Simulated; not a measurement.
CHCuN at 6 levels of theory: results, times and hardware

CHCuN (SMILES C#N.[Cu+]) has 4 atoms, and is taken here with a charge of +1 and with spin multiplicity 1. A run at the CCSD(T)/def2-TZVPPD level (158 basis functions) needed 19 s, on 2 threads of an Arm Neoverse N1. Every run below took under a minute.

Neighbour distances: C–N 1.14 Å, C–H 1.08 Å. No bond of normal length joins Cu and CHN, which come within 2.81 Å. Single points, computed with an electronic-structure code. Settings: def2-TZVPPD (158 functions). Each run used 2 threads of an Arm Neoverse N1.

Method     Energy (hartree)  Correlation energy (hartree)  HOMO–LUMO gap (eV)  Wall time  Notes
PBE-D4     −1733.33867       –                             –                   2.7 s
r²SCAN-D4  −1733.62203       –                             –                   5.0 s
B3LYP-D4   −1733.75709       –                             –                   4.1 s
PBE0-D4    −1733.34802       –                             5.69                3.6 s
ωB97M-V    −1733.59417       –                             –                   13 s
CCSD(T)    −1732.40973       −0.77276                      –                   19 s       11 frozen orbitals

With matching settings and hardware, r²SCAN-D4 took about 1.8 times as long as PBE-D4, ωB97M-V about 4.8 times and CCSD(T) about 6.8 times.

The CCSD(T) run was launched with:
    dft run in.yaml --threads 2 --pin off --events-out ev --progress --plain --max-ram 5222MiB

Each time is the wall time of a single run on a host shared with other jobs, which makes it rough. The times of the program are those of a development build of December 2026. Unless noted, its times include a search for a lower state from other starts. The results hold for the settings shown, and need not be converged.
